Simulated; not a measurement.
# How long does CCSD(T) take for SiH5ClF2?

SiH5ClF2 has 9 atoms, and is taken here as neutral and with spin multiplicity 1. A run at the CCSD(T)/def2-TZVPP level (216 basis functions) took 72 s, on 4 threads of an Intel Xeon at 2.7 GHz.

Neighbour distances: Si–Cl 2.09 Å, Si–H 1.47 to 1.48 Å, F–H 0.94 Å. No bond of normal length joins SiH3Cl, HF and HF, which come within 1.70 Å. The geometry need not be a minimum. Single points, computed with an electronic-structure code. Each one ran with 4 threads of an Intel Xeon at 2.7 GHz.

| Method | Basis | Energy (hartree) | Correlation energy (hartree) | HOMO–LUMO gap (eV) | Wall time | Notes |
| --- | --- | --- | --- | --- | --- | --- |
| BLYP-D4 | def2-TZVPP (216 functions) | −952.53478 | – | – | 2.3 s |  |
| PBE-D4 | def2-TZVPP (216 functions) | −952.02117 | – | – | 1.9 s |  |
| B97M-V | def2-TZVPP (216 functions) | −952.28250 | – | – | 6.0 s |  |
| r²SCAN-D4 | def2-TZVPP (216 functions) | −952.41223 | – | – | 3.1 s |  |
| HF | STO-3G (33 functions) | −939.13289 | – | – | 0.20 s |  |
| B3LYP-D4 | def2-TZVPP (216 functions) | −952.60909 | – | – | 3.1 s |  |
| PBE0-D4 | def2-TZVPP (216 functions) | −952.09015 | – | 9.01 | 3.4 s |  |
| ωB97M-V | def2-TZVPP (216 functions) | −952.44423 | – | – | 6.5 s |  |
| PBE-QIDH | def2-TZVPP (216 functions) | −951.90051 | – | – | 5.5 s | 12 frozen orbitals |
| MP2 | def2-QZVPP (404 functions) | −951.37138 | −0.95282 | – | 21 s | 12 frozen orbitals |
| RPA@PBE | def2-TZVPP (216 functions) | −951.73544 | −1.40028 | – | 5.5 s | 12 frozen orbitals |
| CCSD(T) | def2-TZVPP (216 functions) | −951.32570 | −0.93836 | – | 72 s | 12 frozen orbitals |

On like hardware and at like settings, PBE-QIDH/def2-TZVPP took about 2.9 times as long as PBE-D4/def2-TZVPP, RPA@PBE/def2-TZVPP about 2.9 times and CCSD(T)/def2-TZVPP about 38 times. No ratio to PBE-D4/def2-TZVPP is drawn for MP2/def2-QZVPP, since the runs differ in settings.

The CCSD(T)/def2-TZVPP run was launched with `dft run in.yaml --threads 4 --pin off --events-out ev --progress --plain --max-ram 9574MiB`.

Each time is the wall time of a single run on a shared host, where other jobs can slow it. The times of the program are those of a development build of December 2026. Unless noted, its times include a search for a lower state from other starts. The results hold for the settings shown, and need not be converged.
